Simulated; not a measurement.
# Timings for MoHO2Cl2F: LDA, CCSD(T) and more

MoHO2Cl2F (SMILES [O]=[Mo]([OH])([F])([Cl])[Cl]) has 7 atoms, and is taken here as neutral and with spin multiplicity 1. A run at the CCSD(T)/def2-TZVPP level (247 basis functions) needed 7.7 min, on 4 threads of an Arm Neoverse V1. Every run below took under ten minutes.

Neighbour distances: Mo–Cl 2.28 to 2.29 Å, Mo–F 1.85 Å, Mo–O 1.64 to 1.85 Å, O–H 0.96 Å. Single points, run with an electronic-structure code. Settings: core potential. Each one ran with 4 threads of an Arm Neoverse V1.

| Method | Basis | Energy (hartree) | Correlation energy (hartree) | HOMO–LUMO gap (eV) | Dipole (D) | Wall time | Notes |
| --- | --- | --- | --- | --- | --- | --- | --- |
| LDA | def2-TZVPP (247 functions) | −1235.11559 | – | 2.21 | – | 1.9 s |  |
| BLYP-D4 | def2-TZVPP (247 functions) | −1239.85646 | – | 2.20 | – | 3.4 s |  |
| B97M-V | def2-TZVPP (247 functions) | −1239.55665 | – | 2.61 | – | 13 s |  |
| r²SCAN-D4 | def2-TZVPP (247 functions) | −1239.75134 | – | 2.52 | 2.56 | 7.5 s | also forces |
| HSE06-D4 | def2-TZVPP (247 functions) | −1239.26350 | – | 3.44 | – | 5.5 s |  |
| LC-ωPBE | def2-TZVPP (247 functions) | −1239.45179 | – | 9.02 | – | 3.9 s |  |
| PBE0-D4 | def2-TZVPP (247 functions) | −1239.28961 | – | 4.21 | – | 4.8 s |  |
| PBE-QIDH | def2-TZVPP (247 functions) | −1239.02144 | – | – | – | 9.0 s | 13 frozen orbitals |
| MP2 | def2-QZVPP (422 functions) | −1238.45520 | −1.88589 | – | – | 25 s | 13 frozen orbitals |
| RPA@PBE | def2-TZVPP (247 functions) | −1238.92500 | −2.51378 | – | – | 11 s | 13 frozen orbitals |
| CCSD(T) | def2-TZVPP (247 functions) | −1238.29857 | −1.77326 | – | – | 7.7 min | 13 frozen orbitals |

At the same numerical settings on the same kind of machine, PBE-QIDH/def2-TZVPP took about 4.9 times as long as LDA/def2-TZVPP, RPA@PBE/def2-TZVPP about 6.0 times and CCSD(T)/def2-TZVPP about 250 times. No ratio to LDA/def2-TZVPP is drawn for r²SCAN-D4/def2-TZVPP or MP2/def2-QZVPP, since the runs differ in settings.

The CCSD(T)/def2-TZVPP run was launched with `dft run in.yaml --threads 4 --pin off --events-out ev --progress --plain --max-ram 10444MiB`.

Each time is the wall time of a single run on a host shared with other jobs, which makes it rough. The times of the program are those of a development build of December 2026. Unless noted, its times include a search for a lower state from other starts. Results belong to these settings; their convergence is not shown here.
